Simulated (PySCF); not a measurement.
# How long does B3LYP take for C9H16?

C9H16 (SMILES CCC1CC12CCCC2) has 25 atoms, and is taken here as neutral and with spin multiplicity 1. A run at the B3LYP/def2-SVP level (206 basis functions) needed 20 s in PySCF, on 1 thread of an Arm Neoverse V1.

Neighbour distances: C–C 1.50 to 1.53 Å, C–H 1.08 to 1.09 Å. NMR calculation, computed with PySCF 2.14.0 (with in-house routines). Settings: pcSseg-1 (233 functions); density fitting; continuum solvent, benzene. WP04 took 51 s on 1 thread of an Arm Neoverse V1. Result: mean C shielding 144.3 ppm, mean H shielding 30.76 ppm, HOMO–LUMO gap 8.45 eV.

The geometry is the same as above. Single point, computed with PySCF 2.14.0 (with in-house routines). Settings: def2-SVP (206 functions); density fitting; continuum solvent, benzene. B3LYP took 20 s on 1 thread of an Arm Neoverse V1. Result: energy −352.31631 hartree, HOMO–LUMO gap 8.47 eV, dipole 0.18 D.

Each time is the wall time of a single run on a host shared with other jobs, which makes it rough. Results belong to these settings; their convergence is not shown here.
